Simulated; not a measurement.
# How long does CCSD(T) take for Ba2S2?

Ba2S2 has 4 atoms, and is taken here with a charge of +1 and with spin multiplicity 2. A run at the CCSD(T)/def2-TZVPP level (164 basis functions) needed 2.6 min, on 4 threads of an Intel Xeon at 2.5 GHz, building on an earlier run. Every run below took under five minutes.

Neighbour distances: Ba–Ba 4.67 Å, Ba–S 2.82 Å. Single points, computed with an electronic-structure code. Settings: unrestricted; no search from other starts; core potential; started from an earlier run. Hardware for each run: 4 threads of an Intel Xeon at 2.5 GHz.

| Method | Basis | Energy (hartree) | Correlation energy (hartree) | Wall time | Notes |
| --- | --- | --- | --- | --- | --- |
| PBE-D4 | def2-TZVP (154 functions) | −847.08486 | – | 4.5 s |  |
| r²SCAN-D4 | def2-TZVP (154 functions) | −847.35572 | – | 11 s | also forces |
| HSE06-D4 | def2-TZVP (154 functions) | −847.08811 | – | 8.6 s |  |
| PBE0-D4 | def2-TZVP (154 functions) | −847.10446 | – | 6.5 s |  |
| ωB97M-V | def2-TZVP (154 functions) | −847.18871 | – | 27 s |  |
| MP2 | def2-TZVP (154 functions) | −845.98253 | −0.64990 | 7.0 s | 10 frozen orbitals |
| RPA@PBE | def2-TZVP (154 functions) | −846.36254 | −1.07849 | 7.5 s | 10 frozen orbitals |
| CCSD(T) | def2-TZVPP (164 functions) | −846.07105 | −0.73825 | 2.6 min | 10 frozen orbitals |

No ratio to PBE-D4/def2-TZVP is drawn for the higher levels, because of different settings or a start from an earlier run.

The CCSD(T)/def2-TZVPP run was launched with `dft run in.yaml --threads 4 --pin off --events-out ev --progress --plain --max-ram 3916MiB`.

Each time is the wall time of a single run on a host shared with other jobs, which makes it rough. The times of the program are those of a development build of December 2026. The results hold for the settings shown, and need not be converged.
